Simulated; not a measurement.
# CH3GeTe at 3 levels of theory: results, times and hardware

CH3GeTe (SMILES [CH3][Ge]#[Te+]) has 6 atoms, and is taken here with a charge of +1 and with spin multiplicity 1. A run at the CCSD(T)/def2-TZVP level (147 basis functions) took 50 s, on 2 threads of an Arm Neoverse V1. Every run below took under a minute.

Neighbour distances: Ge–Te 2.32 Å, Ge–C 1.96 Å, C–H 1.11 Å. Single points, run with an electronic-structure code. Settings: core potential. Each one ran with 2 threads of an Arm Neoverse V1.

| Method | Basis | Energy (hartree) | Correlation energy (hartree) | HOMO–LUMO gap (eV) | Wall time | Notes |
| --- | --- | --- | --- | --- | --- | --- |
| PBE0 | def2-TZVPD (177 functions) | −2384.39355 | – | 4.62 | 6.3 s | also forces |
| CCSD(T) | def2-TZVP (147 functions) | −2382.62081 | −0.86876 | – | 50 s | 14 frozen orbitals |

No cost ratio is given, since the runs differ in settings.

Another geometry was used too. Neighbour distances: Ge–Te 2.38 Å, Ge–C 2.00 Å, C–H 1.10 Å. Single point, computed with an electronic-structure code. Settings: def2-SVP (87 functions); no search from other starts; core potential. r²SCAN-D4 took 1.6 s on 2 threads of an Arm Neoverse V1. Result: energy −2384.44681 hartree.

The CCSD(T)/def2-TZVP run was launched with `dft run input.yaml --threads 2 --pin off --max-ram 4350MiB --events-out events.jsonl --progress --plain --runs-dir runs`.

Times are wall-clock times, each measured once on a host shared with other jobs, which makes it rough. The program was a development build of December 2026, and later builds may differ in speed. Unless noted, its times include a search for a lower state from other starts. The results hold for the settings shown, and need not be converged.
